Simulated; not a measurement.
# What r²SCAN and CCSD(T) cost for CHOS2

CHOS2 (SMILES O=CS[S-]) has 5 atoms, and is taken here with a charge of −1 and with spin multiplicity 1. A run at the CCSD(T)/def2-SVPD level (105 basis functions) finished in 14 s, on 2 threads of an Intel Xeon at 2.5 GHz (Skylake/Cascade Lake). Every run below took under a minute.

Neighbour distances: S–S 2.11 Å, C–S 1.78 Å, C–O 1.24 Å, C–H 1.13 Å. Single points, run with an electronic-structure code. Hardware for each run: 2 threads of an Intel Xeon at 2.5 GHz (Skylake/Cascade Lake).
- MP2 (def2-TZVPPD, 196 functions; 12 frozen orbitals): 8.4 s; energy −909.22996 hartree, correlation energy −0.74921 hartree
- CCSD(T) (def2-SVPD, 105 functions; 12 frozen orbitals): 14 s; energy −908.74932 hartree, correlation energy −0.66556 hartree

No cost ratio is given, since the runs differ in settings.

Another geometry was used too. Neighbour distances: S–S 1.99 Å, C–S 1.73 Å, C–O 1.22 Å, C–H 1.11 Å. Single point, computed with an electronic-structure code. Settings: def2-SVPD (105 functions); no search from other starts. r²SCAN-D4 took 3.0 s on 2 threads of an Intel Xeon at 2.5 GHz (Skylake/Cascade Lake). Result: energy −909.95277 hartree, HOMO–LUMO gap 2.74 eV.

The highest filled level lies above zero in at least one run, where the extra charge is then held only by the finite basis.

The CCSD(T)/def2-SVPD run was launched with `dft run input.yaml --threads 2 --pin off --max-ram 4350MiB --events-out events.jsonl --progress --plain --runs-dir runs`.

Each time is the wall time of a single run on a host shared with other jobs, which makes it rough. The program was a development build of December 2026, and later builds may differ in speed. Unless noted, its times include a search for a lower state from other starts. Results belong to these settings; their convergence is not shown here.
